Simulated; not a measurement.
# Zr3TiC4 at 2 levels of theory: results, times and hardware

The system is a crystal of composition Zr3TiC4. A run at the r²SCAN level (8 atoms, 8×8×12 k mesh) took 81 s, on 4 threads of an Arm Neoverse V1.

Cell: 8 atoms, space group Cmmm, edges of 5.661, 5.661 and 3.276 Å, angles of 90°, 90° and 109.5°, 12.37 Å³ per atom. Single points with forces and stress, run with an electronic-structure code. Settings: no spin polarisation. Each run used 4 threads of an Arm Neoverse V1.

| Method | Basis | k mesh | Gap (eV) | Pressure (GPa) | Largest force (eV/Å) | Wall time | Notes |
| --- | --- | --- | --- | --- | --- | --- | --- |
| PBE | PAW, 420 eV | 4×4×6 | none | −0.1 | 0.011 | 2.1 s |  |
| r²SCAN | PAW, 500 eV | 8×8×12 | none | 0.1 | 0.021 | 81 s | also bands on a path, DOS, Bader charges, populations and fields on a grid |

No cost ratio is given, since the runs differ in settings.

The r²SCAN run was launched with `dft run input.yaml --threads 4 --pin off --max-ram 8192MiB --backend cpu --events-out ev --progress --plain --runs-dir out`.

Each time is the wall time of a single run on a host shared with other jobs, which makes it rough. The times of the program are those of a development build of December 2026. Results belong to these settings; their convergence is not shown here.
